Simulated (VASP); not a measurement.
# Timings for SrMo6Se8: PBEsol and r²SCAN

The system is a crystal of composition SrMo6Se8. A run at the r²SCAN level (15 atoms, 5×5×5 k mesh) took 33 min in VASP, with 1 MPI rank on an AMD EPYC (Zen 5).

Cell: 15 atoms, space group R-3, edges of 6.849 Å, angles of 89°, 21.41 Å³ per atom. Single point with forces and stress, run with VASP 6.6.1. Settings: plane waves to 550 eV with PAW (Mo_sv, Se, Sr_sv); a 5×5×5 k mesh; no spin polarisation. r²SCAN took 33 min with 1 MPI rank on an AMD EPYC (Zen 5). Result: no gap, pressure 0.3 GPa, largest force 1.618 eV/Å.

The forces show that the atoms are well away from equilibrium. The time of r²SCAN includes a first step with PBE, which took 9.4 min.

Another cell: 15 atoms, space group R-3, edges of 6.906 Å, angles of 89°, 21.94 Å³ per atom. Single point with forces and stress, run with VASP 6.6.1. Settings: plane waves to 520 eV with PAW (Mo_sv, Se, Sr_sv); a 5×5×5 k mesh; no spin polarisation. PBEsol took 14 min with 1 MPI rank on an AMD EPYC (Zen 5). Result: no gap, pressure −5.5 GPa, largest force 1.560 eV/Å.

The forces show that the atoms are well away from equilibrium.

Each step of the r²SCAN run was launched with `mpirun -np 1 vasp_std > vasp.out`.

Times are wall-clock times, each measured once on a shared host, where other jobs can slow it. Results belong to these settings; their convergence is not shown here.
